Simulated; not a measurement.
# How long does CCSD(T) take for C4H9AlO?

C4H9AlO (SMILES C=[C](C)[AlH][O]C) has 15 atoms, and is taken here as neutral and with spin multiplicity 1. A run at the CCSD(T)/def2-SVP level (133 basis functions) needed 11 s, on 4 threads of an Arm Neoverse V2. Every run below took under a minute.

Neighbour distances include: Al–O 1.70 Å, Al–C 1.94 Å, C–O 1.39 Å, C–C 1.35 to 1.51 Å. Single points, run with an electronic-structure code. Each run used 4 threads of an Arm Neoverse V2.
- MP2 (def2-TZVPP, 323 functions; 10 frozen orbitals): 4.5 s; energy −474.60162 hartree, correlation energy −0.98800 hartree
- CCSD(T) (def2-SVP, 133 functions; 10 frozen orbitals): 11 s; energy −474.15322 hartree, correlation energy −0.88941 hartree

No cost ratio is given, since the runs differ in settings.

Another geometry was used too. Neighbour distances include: Al–O 1.65 Å, Al–C 1.99 Å, C–O 1.40 Å, C–C 1.33 to 1.50 Å. Single point, run with an electronic-structure code. Settings: def2-SVP (133 functions); no search from other starts. r²SCAN-D4 took 1.3 s on 4 threads of an Arm Neoverse V2. Result: energy −475.08315 hartree.

The CCSD(T)/def2-SVP run was launched with `dft run input.yaml --threads 4 --pin off --max-ram 7830MiB --events-out events.jsonl --progress --plain --runs-dir runs`.

Times are wall-clock times, each measured once on a shared host, where other jobs can slow it. The times of the program are those of a development build of December 2026. Unless noted, its times include a search for a lower state from other starts. Results belong to these settings; their convergence is not shown here.
